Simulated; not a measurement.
The cost of calculations on SiNH4O3

SiNH4O3 (SMILES [NH][Si](O)(O)O) has 9 atoms, and is taken here as neutral and with spin multiplicity 2. A run at the CCSD(T)/def2-TZVPP level (222 basis functions) finished in 22 min, on 4 threads of an Arm Neoverse V2.

Neighbour distances: Si–O 1.63 to 1.64 Å, Si–N 1.74 Å, O–H 0.96 Å, N–H 1.02 Å. Single points, computed with an electronic-structure code. Settings: unrestricted. Each run used 4 threads of an Arm Neoverse V2.

Method     Basis                       Energy (hartree)  Correlation energy (hartree)  Dipole (D)  Wall time  Notes
LDA        def2-TZVPP (222 functions)  −569.35669        –                             –           1.8 s
BLYP-D4    def2-TZVPP (222 functions)  −572.54599        –                             –           4.9 s
B97M-V     def2-TZVPP (222 functions)  −572.43330        –                             –           13 s
r²SCAN-D4  def2-TZVPP (222 functions)  −572.42855        –                             0.96        9.0 s      also forces
HSE06-D4   def2-TZVPP (222 functions)  −572.14586        –                             –           6.5 s
LC-ωPBE    def2-TZVPP (222 functions)  −572.33001        –                             –           8.5 s
PBE0-D4    def2-TZVPP (222 functions)  −572.16530        –                             –           5.5 s
PBE-QIDH   def2-TZVPP (222 functions)  −572.04286        –                             –           8.5 s      9 frozen orbitals
MP2        def2-QZVPP (418 functions)  −571.70704        −1.08289                      –           30 s       9 frozen orbitals
RPA@PBE    def2-TZVPP (222 functions)  −572.09758        −1.56326                      –           9.0 s      9 frozen orbitals
CCSD(T)    def2-TZVPP (222 functions)  −571.65933        −1.05868                      –           22 min     9 frozen orbitals

No ratio to LDA/def2-TZVPP is drawn for the higher levels, because of different settings or searches for a lower state.

The CCSD(T)/def2-TZVPP run was launched with:
    dft run in.yaml --threads 4 --pin off --events-out ev --progress --plain --max-ram 10444MiB

Each time is the wall time of a single run on a shared host, where other jobs can slow it. The times of the program are those of a development build of December 2026. Unless noted, its times include a search for a lower state from other starts. Results belong to these settings; their convergence is not shown here.
